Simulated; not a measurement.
# What PBE and CCSD(T) cost for TaSiH3OBr4

TaSiH3OBr4 has 10 atoms, and is taken here as neutral and with spin multiplicity 1. A run at the CCSD(T)/def2-TZVPP level finished in 2.6 min, on 8 threads of an Intel Xeon 6975P-C (Granite Rapids). Every run below took under five minutes.

Neighbour distances: Ta–Br 2.45 to 2.50 Å, Ta–O 1.88 Å, Si–O 1.69 Å, Si–H 1.49 Å. Single points, computed with an electronic-structure code. Settings: def2-TZVPP; core potential. Each run used 8 threads of an Intel Xeon 6975P-C (Granite Rapids).

| Method | Energy (hartree) | Dipole (D) | Wall time | Notes |
| --- | --- | --- | --- | --- |
| LDA | −10704.52314 | 3.14 | 1.9 s | also forces |
| PBE-D4 | −10718.82623 | 3.03 | 3.0 s | also forces |
| B97M-V | −10718.61969 | 2.86 | 9.5 s | also forces |
| r²SCAN-D4 | −10720.47958 | 3.08 | 4.6 s | also forces |
| B3LYP-D4 | −10720.72977 | 3.07 | 7.9 s | also forces |
| PBE0-D4 | −10719.15973 | 3.09 | 7.7 s | also forces |
| ωB97M-V | −10719.84596 | 3.15 | 16 s | also forces |
| PBE-QIDH | −10717.55925 | – | 9.4 s |  |
| MP2 | −10713.38342 | – | 7.6 s |  |
| CCSD(T) | −10713.48593 | – | 2.6 min |  |

With matching settings and hardware, r²SCAN-D4 took about 1.5 times as long as PBE-D4, and ωB97M-V about 5.1 times. No ratio to PBE-D4 is drawn for PBE-QIDH, MP2 or CCSD(T), since the runs differ in settings.

The CCSD(T) run was launched with `dft run input.yaml --threads 8 --pin off --max-ram 18432MiB --backend cpu --events-out ev --progress --plain --runs-dir out`.

Each time is the wall time of a single run on a host shared with other jobs, which makes it rough. The program was a development build of December 2026, and later builds may differ in speed. Unless noted, its times include a search for a lower state from other starts. Results belong to these settings; their convergence is not shown here.
